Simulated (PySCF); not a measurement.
# C7H6S2: results and run times by method

C7H6S2 (SMILES Cc1cc2ccsc2s1) has 15 atoms, and is taken here as neutral and with spin multiplicity 1. A run at the B3LYP/def2-SVP level (164 basis functions) took 11 s in PySCF, on 1 thread of an Arm Neoverse V1. Every run below took under a minute.

Neighbour distances: C–S 1.72 to 1.76 Å, C–C 1.35 to 1.49 Å, C–H 1.07 to 1.09 Å. NMR calculation, computed with PySCF 2.14.0 (with in-house routines). Settings: pcSseg-1 (197 functions); density fitting; continuum solvent, tetrahydrofuran. WP04 took 28 s on 1 thread of an Arm Neoverse V1. Result: mean C shielding 50.8 ppm, mean H shielding 27.08 ppm, HOMO–LUMO gap 4.83 eV.

The geometry is the same as above. Single point, computed with PySCF 2.14.0 (with in-house routines). Settings: def2-SVP (164 functions); density fitting; continuum solvent, tetrahydrofuran. B3LYP took 11 s on 1 thread of an Arm Neoverse V1. Result: energy −1066.31203 hartree, HOMO–LUMO gap 5.50 eV, dipole 1.54 D.

Each time is the wall time of a single run on a host shared with other jobs, which makes it rough. Results belong to these settings; their convergence is not shown here.
